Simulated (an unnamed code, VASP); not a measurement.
# PdCdI4: results and run times by method

The system is a crystal of composition PdCdI4. A relaxation of cell and atoms at the r²SCAN+rVV10 level (6 atoms, 4×4×4 k mesh) took 5.5 min in the unnamed code, on 2 threads of an Intel Xeon at 2.5 GHz (Skylake/Cascade Lake).

Starting cell: 6 atoms, space group I-4, edges of 6.650 Å, angles of 109.3°, 109.3° and 109.7°, 37.74 Å³ per atom. Relaxation of cell and atoms, computed with the unnamed code. Further output: fields on a grid. Settings: plane waves to 500 eV with PAW; a 4×4×4 k mesh; no spin polarisation. r²SCAN+rVV10 took 5.5 min on 2 threads of an Intel Xeon at 2.5 GHz (Skylake/Cascade Lake). Result: relaxed volume 37.34 Å³/atom, gap 1.18 eV.

The cell is the same as at the start above. Single point with forces and stress, computed with VASP 6.6.1. Settings: plane waves to 500 eV with PAW (Cd, I, Pd); a 4×4×4 k mesh; no spin polarisation; PBEsol. Result: gap 1.05 eV, pressure 0.1 GPa, largest force 0.025 eV/Å.

The r²SCAN+rVV10 run was launched with `dft run input.yaml --threads 2 --pin off --max-ram 2211MiB --backend cpu --events-out ev --progress --plain --runs-dir out`.

Each time is the wall time of a single run on a host shared with other jobs, which makes it rough. The unnamed code was a development build of December 2026, and later builds may differ in speed. Gaps are read on the k mesh, which can miss the band edges. Results belong to these settings; their convergence is not shown here.
